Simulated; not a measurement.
# GaH2O2Br: results and run times by method

GaH2O2Br has 6 atoms, and is taken here with a charge of −1 and with spin multiplicity 2. A run at the PBE0/def2-TZVPD level (209 basis functions) needed 7.8 s, on 2 threads of an Arm Neoverse V2.

Neighbour distances: Ga–Br 2.27 Å, Ga–O 1.77 Å, O–H 0.96 Å. Single point, run with an electronic-structure code. Settings: def2-TZVPD (209 functions); unrestricted; no search from other starts. PBE0 took 7.8 s on 2 threads of an Arm Neoverse V2. Result: energy −4650.15045 hartree.

Another geometry was used too. Neighbour distances: Ga–Br 2.26 Å, Ga–O 1.77 Å, O–H 0.96 Å. Single point with forces, run with an electronic-structure code. Settings: 6-31G (76 functions); unrestricted. r²SCAN0-D3(BJ) took 1.6 s on 4 threads of an AMD EPYC 9R45 (Zen 5). Result: energy −4649.83386 hartree.

The PBE0/def2-TZVPD run was launched with `dft run input.yaml --threads 2 --pin off --max-ram 5220MiB --events-out events.jsonl --progress --plain --runs-dir runs`.

Times are wall-clock times, each measured once on a shared host, where other jobs can slow it. The program was a development build of December 2026, and later builds may differ in speed. Unless noted, its times include a search for a lower state from other starts. Results belong to these settings; their convergence is not shown here.
